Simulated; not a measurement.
# The cost of calculations on Li6

Li6 has 6 atoms, and is taken here as neutral and with spin multiplicity 3, which need not be its ground state. A run at the CCSD(T)/def2-TZVPP level (114 basis functions) needed 8.5 s, on 4 threads of an Intel Xeon Platinum 8581C (Emerald Rapids), building on an earlier run. Every run below took under ten seconds.

Neighbour distances: Li–Li 2.94 to 3.03 Å. Single points, computed with an electronic-structure code. Settings: unrestricted; no search from other starts; started from an earlier run. Each run used 4 threads of an Intel Xeon Platinum 8581C (Emerald Rapids).

| Method | Basis | Energy (hartree) | Correlation energy (hartree) | Wall time | Notes |
| --- | --- | --- | --- | --- | --- |
| LDA | def2-TZVP (84 functions) | −44.25852 | – | 0.35 s |  |
| PBE | def2-TZVP (84 functions) | −44.94820 | – | 0.70 s |  |
| r²SCAN | def2-TZVP (84 functions) | −45.05072 | – | 2.1 s |  |
| HF | def2-TZVP (84 functions) | −44.66309 | – | 0.40 s |  |
| r²SCAN0 | def2-TZVP (84 functions) | −45.04686 | – | 2.2 s |  |
| ωB97M-V | def2-TZVP (84 functions) | −44.99672 | – | 4.0 s |  |
| ωB97X-V | def2-TZVP (84 functions) | −45.03083 | – | 6.0 s |  |
| MP2 | def2-TZVP (84 functions) | −44.89801 | −0.23492 | 0.40 s | no frozen orbitals |
| RPA@PBE | def2-TZVP (84 functions) | −45.18882 | −0.54541 | 0.95 s | no frozen orbitals |
| CCSD(T) | def2-TZVPP (114 functions) | −44.97955 | −0.31058 | 8.5 s | no frozen orbitals |

No ratio to PBE/def2-TZVP is drawn for the higher levels, because of different settings or a start from an earlier run. ⟨S²⟩ of the unrestricted determinant reaches 2.56, against 2.00 for a pure spin state. The T1 diagnostic reaches 0.066, so coupled cluster is less dependable here than usual.

The CCSD(T)/def2-TZVPP run was launched with `dft run in.yaml --threads 4 --pin off --events-out ev --progress --plain --max-ram 3916MiB`.

Times are wall-clock times, each measured once on a host shared with other jobs, which makes it rough. The program was a development build of December 2026, and later builds may differ in speed. Results belong to these settings; their convergence is not shown here.
